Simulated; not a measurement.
# CH5GeO: results and run times by method

CH5GeO (SMILES C.[H+].[O]=[Ge-2]) has 8 atoms, and is taken here with a charge of −1 and with spin multiplicity 1. A run at the r²SCAN-D4/def2-SVPD level (121 basis functions) finished in 1.7 s, on 2 threads of an Arm Neoverse V1. Every run below took under ten seconds.

Neighbour distances: Ge–O 1.61 Å, C–H 1.08 to 1.09 Å. No bond of normal length joins CH4, GeO and H, which come within 2.06 Å. Single points, computed with an electronic-structure code. Each one ran with 2 threads of an Arm Neoverse V1.
- r²SCAN-D4 (def2-SVPD, 121 functions; no search from other starts): 1.7 s; energy −2192.91320 hartree
- HF (STO-3G, 33 functions): 0.14 s; energy −2165.57275 hartree

No ratio is drawn from the two times, since the runs differ in settings.

The r²SCAN-D4/def2-SVPD run was launched with `dft run input.yaml --threads 2 --pin off --max-ram 4350MiB --events-out events.jsonl --progress --plain --runs-dir runs`.

Times are wall-clock times, each measured once on a host shared with other jobs, which makes it rough. The times of the program are those of a development build of December 2026. Unless noted, its times include a search for a lower state from other starts. Results belong to these settings; their convergence is not shown here.
